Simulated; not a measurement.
# How long does CCSD(T) take for CH4Al2S?

CH4Al2S has 8 atoms, and is taken here as neutral and with spin multiplicity 1. A run at the CCSD(T)/def2-TZVPP level (213 basis functions) took 73 s, on 2 threads of an Arm Neoverse V1.

Neighbour distances: Al–S 2.23 Å, C–H 1.09 Å. No bond of normal length joins CH4 and Al2S, which come within 3.39 Å. Single points, run with an electronic-structure code. Settings: def2-TZVPP (213 functions). Hardware for each run: 2 threads of an Arm Neoverse V1.

| Method | Energy (hartree) | Correlation energy (hartree) | HOMO–LUMO gap (eV) | Wall time | Notes |
| --- | --- | --- | --- | --- | --- |
| PBE-D4 | −923.16012 | – | – | 2.9 s |  |
| r²SCAN-D4 | −923.53903 | – | – | 7.0 s |  |
| B3LYP-D4 | −923.73895 | – | – | 7.5 s |  |
| PBE0-D4 | −923.24094 | – | 4.28 | 8.0 s |  |
| ωB97M-V | −923.57975 | – | – | 16 s |  |
| CCSD(T) | −922.21861 | −0.55503 | – | 73 s | 16 frozen orbitals |

On like hardware and at like settings, r²SCAN-D4 took about 2.4 times as long as PBE-D4, ωB97M-V about 5.3 times and CCSD(T) about 25 times.

The CCSD(T) run was launched with `dft run in.yaml --threads 2 --pin off --events-out ev --progress --plain --max-ram 4352MiB`.

Times are wall-clock times, each measured once on a host shared with other jobs, which makes it rough. The times of the program are those of a development build of December 2026. Unless noted, its times include a search for a lower state from other starts. The results hold for the settings shown, and need not be converged.
